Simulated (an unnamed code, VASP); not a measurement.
# MgCd7Te8 at 2 levels of theory: results, times and hardware

The system is a periodic cell of composition MgCd7Te8. A run at the r²SCAN level (64 atoms, 1×1×1 shifted k mesh) took 8.2 s in the unnamed code, on one NVIDIA H100 GPU and 11 threads of an AMD EPYC 7R13 (Zen 3).

Cell: 64 atoms, edges of 12.965 Å, angles of 90°, 34.05 Å³ per atom. Single point with forces, populations and analysis of states, run with the unnamed code. Settings: plane waves to 500 eV with PAW; a 1×1×1 shifted k mesh; no spin polarisation; symmetry off. r²SCAN took 8.2 s on one NVIDIA H100 GPU and 11 threads of an AMD EPYC 7R13 (Zen 3). Result: gap 2.35 eV, largest force 0.135 eV/Å.

The cell is the same as above. Single point with forces, stress and fields on a grid, computed with VASP 6.6.1. Settings: plane waves to 500 eV with PAW (Cd, Mg, Te); a 1×1×1 shifted k mesh; no spin polarisation; symmetry off; PBEsol with 1 MPI rank on an Intel Xeon Platinum 8488C (Sapphire Rapids). Result: gap 1.83 eV, pressure 0.2 GPa, largest force 0.040 eV/Å.

A busy host probably lengthened the run of PBEsol.

The r²SCAN run was launched with `dft run in.yaml --threads 11 --pin off --max-ram 102600MiB --runs-dir r --events-out ev --progress --plain --backend cuda --devices 0, --max-vram 75GiB`.

Times are wall-clock times, each measured once on a host shared with other jobs, which makes it rough. Other jobs may have used the GPU too. The unnamed code was a development build of December 2026, and later builds may differ in speed. Gaps are read on the k mesh, which can miss the band edges. The results hold for the settings shown, and need not be converged.
